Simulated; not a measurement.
# Timings for YbPb3: LDA, r²SCAN and more

The system is a crystal of composition YbPb3. A run at the r²SCAN level (4 atoms, 8×8×8 k mesh) finished in 16 s, on 2 threads of an Arm Neoverse V2. Every run below took under a minute.

Cell: 4 atoms, space group Pm-3m, edges of 4.924 Å, angles of 90°, 29.84 Å³ per atom. Single points with forces, stress and populations, run with an electronic-structure code. Settings: an 8×8×8 k mesh; no spin polarisation. Hardware for each run: 2 threads of an Arm Neoverse V2.
- LDA (plane waves to 420 eV with PAW): 5.7 s; no gap, pressure −4.5 GPa
- PBEsol (plane waves to 420 eV with PAW): 5.1 s; no gap, pressure −2.8 GPa
- r²SCAN (plane waves to 500 eV with PAW; also fields on a grid): 16 s; no gap, pressure −1.4 GPa

No ratio to LDA is drawn for r²SCAN, since the runs differ in settings.

The r²SCAN run was launched with `dft run input.yaml --threads 2 --pin off --max-ram 2662MiB --backend cpu --events-out ev --progress --plain --runs-dir out`.

Each time is the wall time of a single run on a host shared with other jobs, which makes it rough. The program was a development build of December 2026, and later builds may differ in speed. Results belong to these settings; their convergence is not shown here.
